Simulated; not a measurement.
# How long does HSE06 take for Si62P?

The system is a supercell of composition Si62P. A run at the HSE06 level (63 atoms, 1×1×1 shifted k mesh) finished in 2.0 min, on one NVIDIA H100 GPU and 2 threads of an AMD EPYC 7R13 (Zen 3). Every run below took under ten minutes.

Cell: 63 atoms, edges of 10.866 Å, angles of 90°, 20.36 Å³ per atom. Single points with forces, populations and analysis of states, computed with an electronic-structure code. Settings: a 1×1×1 shifted k mesh; spin-polarised; symmetry off. Hardware for each run: one NVIDIA H100 GPU and 2 threads of an AMD EPYC 7R13 (Zen 3).
- LDA (plane waves to 420 eV with PAW): 29 s; gap 0.24 eV, largest force 0.112 eV/Å, net moment 1.00 μB
- PBE (plane waves to 420 eV with PAW): 17 s; gap 0.35 eV, largest force 0.029 eV/Å, net moment 1.00 μB
- r²SCAN (plane waves to 500 eV with PAW): 41 s; gap 0.54 eV, largest force 0.319 eV/Å, net moment 1.00 μB
- HSE06 (plane waves to 420 eV with PAW): 2.0 min; largest force 0.343 eV/Å
- PBE0 (plane waves to 420 eV with PAW): 2.0 min; largest force 0.375 eV/Å

No ratio to PBE is drawn for r²SCAN, HSE06 or PBE0, because of different settings or searches for a lower state. At one k point in this cell, the results of HSE06 and PBE0 may be off.

Another structure of this composition, at the start: 63 atoms, edges of 10.888 Å, angles of 90°, 20.49 Å³ per atom. Relaxation of the atoms, run with an electronic-structure code. Further output: populations. Settings: plane waves to 500 eV with PAW; a 2×2×2 shifted k mesh; spin-polarised. r²SCAN took 7.3 min on 8 threads of an Intel Xeon Platinum 8488C (Sapphire Rapids). Result: net moment 1.00 μB.

The HSE06 run was launched with `dft run in.yaml --threads 2 --pin off --max-ram 30400MiB --runs-dir r --events-out ev --progress --plain --backend cuda --devices 0, --max-vram 18GiB`.

Each time is the wall time of a single run on a shared host, where other jobs can slow it. Other jobs may have used the GPU too. The program was a development build of December 2026, and later builds may differ in speed. With spin, its times can include a search for a lower state. Gaps lie between the cell's highest filled and lowest empty level on the k mesh. Some runs may not have reached the lowest state. The results hold for the settings shown, and need not be converged.
